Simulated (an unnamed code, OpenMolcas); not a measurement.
How long does RPA@PBE take for SnSiH4ClF?

SnSiH4ClF (SMILES [F][SnH]([SiH3])[Cl]) has 8 atoms, and is taken here as neutral and with spin multiplicity 3, which need not be its ground state. A run at the RPA@PBE/def2-SVP level (96 basis functions) finished in 85 s in the unnamed code, on 1 thread of an Arm Neoverse N1.

Neighbour distances include: Sn–Cl 2.33 Å, Sn–Si 2.56 Å, Sn–F 1.92 Å, Sn–H 1.70 Å. Single points, run with the unnamed code. Settings: def2-SVP (96 functions); unrestricted; core potential. Each one ran with 1 thread of an Arm Neoverse N1.

Method   Energy (hartree)  Correlation energy (hartree)  Wall time  Notes
PBE      −1065.35249       –                             47 s
revPBE   −1065.66151       –                             45 s
r²SCAN   −1065.77401       –                             2.0 min
HF       −1063.07280       –                             69 s
B3LYP    −1065.89433       –                             88 s
BHLYP    −1065.65836       –                             1.8 min
PBE0     −1065.41646       –                             85 s
B2PLYP   −1065.14101       –                             2.0 min    15 frozen orbitals
MP2      −1063.59630       −0.52349                      79 s       15 frozen orbitals
RPA@PBE  −1063.92181       −0.93281                      85 s       15 frozen orbitals

No ratio to PBE is drawn for the higher levels, because of different settings or searches for a lower state.

The geometry is the same as above. Single points, run with OpenMolcas 26.06. Settings: def2-SVP (96 functions); unrestricted; core potential. Each run used 1 thread of an Intel Xeon Platinum 8259CL (Cascade Lake).

Method  Energy (hartree)  Dipole (D)
PBE     −1065.35249       2.50
r²SCAN  −1065.77399       2.68
HF      −1063.07280       4.20
B3LYP   −1065.89433       2.85

The RPA@PBE run was launched with:
    dft run run.yaml --threads 1 --pin off --max-ram 3480MiB --events-out events.jsonl --progress --plain --runs-dir runs

Times are wall-clock times, each measured once on a host shared with other jobs, which makes it rough. The times of the unnamed code are those of a development build of December 2026. Unless noted, its times include a search for a lower state from other starts. The results hold for the settings shown, and need not be converged.
